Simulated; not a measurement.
C2H8FNSi at 11 levels of theory: results, times and hardware

C2H8FNSi (SMILES NCC[SiH2]F) has 13 atoms, and is taken here as neutral and with spin multiplicity 1. A run at the CCSD(T)/def2-TZVPP level (278 basis functions) finished in 3.7 min, on 4 threads of an Arm Neoverse V2. Every run below took under five minutes.

Neighbour distances include: Si–F 1.61 Å, Si–C 1.86 Å, C–N 1.46 Å, C–C 1.52 Å. Single points, run with an electronic-structure code. Each one ran with 4 threads of an Arm Neoverse V2.

Method      Basis                       Energy (hartree)  Correlation energy (hartree)  HOMO–LUMO gap (eV)  Dipole (D)  Wall time  Notes
LDA         def2-TZVPP (278 functions)  −522.26503        –                             4.94                –           1.2 s
revPBE-D4   def2-TZVPP (278 functions)  −525.16953        –                             5.18                –           1.9 s
B97M-V      def2-TZVPP (278 functions)  −525.16644        –                             5.83                –           9.5 s
r²SCAN-D4   def2-TZVPP (278 functions)  −525.13702        –                             5.88                1.26        4.8 s      also forces
HSE06-D4    def2-TZVPP (278 functions)  −524.89116        –                             6.71                –           3.3 s
PBE0-D4     def2-TZVPP (278 functions)  −524.91049        –                             7.49                –           2.8 s
r²SCAN0-D4  def2-TZVPP (278 functions)  −525.10885        –                             8.00                –           4.9 s
B2PLYP      def2-TZVPP (278 functions)  −524.99131        –                             –                   –           5.5 s      9 frozen orbitals
MP2         def2-QZVPP (538 functions)  −524.42221        −1.01104                      –                   –           31 s       9 frozen orbitals
RPA@PBE     def2-TZVPP (278 functions)  −524.87437        −1.54192                      –                   –           8.5 s      9 frozen orbitals
CCSD(T)     def2-TZVPP (278 functions)  −524.40925        −1.01893                      –                   –           3.7 min    9 frozen orbitals

At the same numerical settings on the same kind of machine, B2PLYP/def2-TZVPP took about 4.4 times as long as LDA/def2-TZVPP, RPA@PBE/def2-TZVPP about 6.8 times and CCSD(T)/def2-TZVPP about 180 times. No ratio to LDA/def2-TZVPP is drawn for r²SCAN-D4/def2-TZVPP or MP2/def2-QZVPP, since the runs differ in settings.

The CCSD(T)/def2-TZVPP run was launched with:
    dft run in.yaml --threads 4 --pin off --events-out ev --progress --plain --max-ram 10444MiB

Times are wall-clock times, each measured once on a host shared with other jobs, which makes it rough. The times of the program are those of a development build of December 2026. Unless noted, its times include a search for a lower state from other starts. Results belong to these settings; their convergence is not shown here.
